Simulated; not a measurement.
# The cost of calculations on Mg2S2

Mg2S2 has 4 atoms, and is taken here as neutral and with spin multiplicity 5, which need not be its ground state. A run at the CCSD(T)/def2-TZVPP level (148 basis functions) took 16 s, on 4 threads of an Arm Neoverse V2, building on an earlier run. Every run below took under a minute.

Neighbour distances: Mg–S 2.55 Å, Mg–Mg 3.41 Å. Single points, run with an electronic-structure code. Settings: unrestricted; no search from other starts. Each one ran with 4 threads of an Arm Neoverse V2.

| Method | Basis | Energy (hartree) | Correlation energy (hartree) | Wall time | Notes |
| --- | --- | --- | --- | --- | --- |
| BLYP-D4 | def2-TZVP (138 functions) | −1196.56890 | – | 7.5 s | started from an earlier run |
| PBE-D4 | def2-TZVP (138 functions) | −1195.96260 | – | 7.5 s | started from an earlier run |
| r²SCAN-D4 | def2-TZVP (138 functions) | −1196.44572 | – | 11 s | started from an earlier run |
| HF | 6-31G (52 functions) | −1194.23902 | – | 0.45 s |  |
| HSE06-D4 | def2-TZVP (138 functions) | −1196.03946 | – | 6.0 s | started from an earlier run |
| LC-ωPBE | def2-TZVP (138 functions) | −1196.16041 | – | 5.5 s | started from an earlier run |
| PBE0-D4 | def2-TZVP (138 functions) | −1196.06510 | – | 5.5 s | started from an earlier run |
| B2PLYP | def2-TZVP (138 functions) | −1196.15991 | – | 4.4 s | 12 frozen orbitals; started from an earlier run |
| MP2 | def2-TZVP (138 functions) | −1195.00041 | −0.64000 | 1.5 s | 12 frozen orbitals; started from an earlier run |
| RPA@PBE | def2-TZVP (138 functions) | −1195.40136 | −1.16671 | 6.5 s | 12 frozen orbitals; started from an earlier run |
| CCSD(T) | def2-TZVPP (148 functions) | −1195.07924 | −0.71869 | 16 s | 12 frozen orbitals; started from an earlier run |

No ratio to PBE-D4/def2-TZVP is drawn for the higher levels, because of different settings or a start from an earlier run.

The CCSD(T)/def2-TZVPP run was launched with `dft run in.yaml --threads 4 --pin off --events-out ev --progress --plain --max-ram 3916MiB`.

Each time is the wall time of a single run on a host shared with other jobs, which makes it rough. The times of the program are those of a development build of December 2026. The results hold for the settings shown, and need not be converged.
